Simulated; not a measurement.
# The cost of calculations on Ta2Te4

Ta2Te4 has 6 atoms, and is taken here as neutral and with spin multiplicity 5, which need not be its ground state. A run at the MP2/def2-TZVP level (280 basis functions) took 58 s, on 4 threads of an Arm Neoverse V1, building on an earlier run. Every run below took under five minutes.

Neighbour distances: Ta–Ta 2.50 Å, Ta–Te 2.72 to 2.84 Å, Te–Te 2.73 Å. Single points, run with an electronic-structure code. Settings: def2-TZVP (280 functions); unrestricted; no search from other starts; core potential; started from an earlier run. Hardware for each run: 4 threads of an Arm Neoverse V1.

| Method | Energy (hartree) | Correlation energy (hartree) | Wall time | Notes |
| --- | --- | --- | --- | --- |
| PBE-D4 | −1186.36961 | – | 18 s |  |
| r²SCAN-D4 | −1186.78447 | – | 48 s |  |
| HF | −1180.90843 | – | 43 s |  |
| PBE0-D4 | −1186.32748 | – | 40 s |  |
| B2PLYP | −1185.34325 | – | 90 s | 16 frozen orbitals |
| MP2 | −1183.43188 | −2.52346 | 58 s | 16 frozen orbitals |

No ratio to PBE-D4 is drawn for the higher levels, because of a start from an earlier run. ⟨S²⟩ of the unrestricted determinant reaches 6.55, against 6.00 for a pure spin state.

The MP2 run was launched with `dft run in.yaml --threads 4 --pin off --events-out ev --progress --plain --max-ram 4787MiB`.

Each time is the wall time of a single run on a host shared with other jobs, which makes it rough. The program was a development build of December 2026, and later builds may differ in speed. Results belong to these settings; their convergence is not shown here.
